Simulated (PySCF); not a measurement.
What CAM-B3LYP and PBE0 cost for C4H11BO2Si

C4H11BO2Si (SMILES C=C[SiH2]B(OC)OC) has 19 atoms, and is taken here as neutral and with spin multiplicity 1. An NMR calculation at the PBE0/pcSseg-1 level (198 basis functions) finished in 74 s in PySCF, on 1 thread of an Intel Xeon at 2.5 GHz.

Neighbour distances include: Si–C 1.88 Å, B–Si 2.04 Å, C–O 1.40 to 1.41 Å, B–O 1.35 to 1.36 Å. TDDFT calculation with polarisability, run with PySCF 2.14.0 (with in-house routines). Settings: def2-SVPD (258 functions); density fitting; continuum solvent, dichloromethane. CAM-B3LYP (6 singlets) took 2.6 min on 1 thread of an Intel Xeon at 2.5 GHz. Result: lowest singlet excitation 6.12 eV, HOMO–LUMO gap 9.34 eV.

The geometry is the same as above. NMR calculation, computed with PySCF 2.14.0 (with in-house routines). Settings: pcSseg-1 (198 functions); density fitting; continuum solvent, tetrahydrofuran. PBE0 took 74 s on 1 thread of an Intel Xeon at 2.5 GHz. Result: mean C shielding 86.3 ppm, mean H shielding 26.69 ppm, HOMO–LUMO gap 6.97 eV.

Each time is the wall time of a single run on a shared host, where other jobs can slow it. Results belong to these settings; their convergence is not shown here.
